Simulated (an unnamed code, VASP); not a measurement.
# Si12N15 at 3 levels of theory: results, times and hardware

The system is a supercell of composition Si12N15 with a charge of +3 per cell. A run at the HSE06 level (27 atoms, 1×1×1 shifted k mesh) took 21 s in the unnamed code, on one NVIDIA H100 GPU and 2 threads of an AMD EPYC 7R13 (Zen 3), building on an earlier run.

Cell: 27 atoms, edges of 7.663, 7.663 and 5.852 Å, angles of 90°, 90° and 120°, 11.02 Å³ per atom. Single points with forces, run with the unnamed code. Settings: a 1×1×1 shifted k mesh; no spin polarisation. Each one ran with one NVIDIA H100 GPU and 2 threads of an AMD EPYC 7R13 (Zen 3).
- PBE (plane waves to 550 eV with PAW (an earlier set)): 19 s; gap 1.14 eV, largest force 0.010 eV/Å
- r²SCAN (plane waves to 500 eV with PAW (an earlier set)): 16 s; gap 1.32 eV, largest force 0.372 eV/Å
- HSE06 (plane waves to 420 eV with PAW (an earlier set); started from an earlier run; also populations and analysis of states): 21 s; gap 2.18 eV, largest force 0.780 eV/Å

No ratio to PBE is drawn for r²SCAN or HSE06, since the runs differ in settings.

Another structure of this composition: 27 atoms, edges of 7.664, 7.664 and 5.853 Å, angles of 90°, 90° and 120°, 11.03 Å³ per atom. Single points with forces and stress, run with VASP 6.6.1. Settings: a 1×1×1 shifted k mesh; no spin polarisation.
- PBE (plane waves to 520 eV with PAW (N, Si); also fields on a grid): largest force 0.220 eV/Å
- r²SCAN (plane waves to 580 eV with PAW (N, Si); symmetry off): largest force 0.361 eV/Å
- HSE06 (plane waves to 520 eV with PAW (N, Si); PRECFOCK = Fast; symmetry off): largest force 0.745 eV/Å

Each step of the HSE06 (VASP) run was launched with `mpirun -np 1 vasp_std > vasp.out`.

Each time is the wall time of a single run on a shared host, where other jobs can slow it. Other jobs may have used the GPU too. The unnamed code was a development build of December 2026, and later builds may differ in speed. Gaps lie between the cell's highest filled and lowest empty level on the k mesh. The 1×1×1 mesh is coarse, and a denser one would cost more. The results hold for the settings shown, and need not be converged.
